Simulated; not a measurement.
How long does r²SCAN take for PdSb?

The system is a crystal of composition PdSb. A run at the r²SCAN level (6 atoms, 6×6×8 k mesh) finished in 88 s, on 1 thread of an Intel Xeon at 2.5 GHz (Skylake/Cascade Lake). Every run below took under five minutes.

Starting cell: 6 atoms, space group P-62m, edges of 6.155, 6.155 and 3.448 Å, angles of 90°, 90° and 120°, 18.85 Å³ per atom. Relaxation of cell and atoms, run with an electronic-structure code. Settings: plane waves to 420 eV with PAW; a 3×3×5 k mesh; no spin polarisation. PBE took 3.3 min on 1 thread of an Intel Xeon at 2.5 GHz (Skylake/Cascade Lake). Result: relaxed volume 21.76 Å³/atom, no gap.

Another cell: 6 atoms, space group P-62m, edges of 5.880, 5.880 and 4.390 Å, angles of 90°, 90° and 120°, 21.90 Å³ per atom. Single point with forces and stress, computed with an electronic-structure code. Settings: plane waves to 500 eV with PAW; a 6×6×8 k mesh; no spin polarisation. r²SCAN took 88 s on 1 thread of an Intel Xeon at 2.5 GHz (Skylake/Cascade Lake). Result: no gap, pressure −2.5 GPa, largest force 0.071 eV/Å.

The r²SCAN run was launched with:
    dft run input.yaml --threads 1 --pin off --max-ram 2560MiB --backend cpu --events-out ev --progress --plain --runs-dir out

Each time is the wall time of a single run on a host shared with other jobs, which makes it rough. The program was a development build of December 2026, and later builds may differ in speed. Results belong to these settings; their convergence is not shown here.
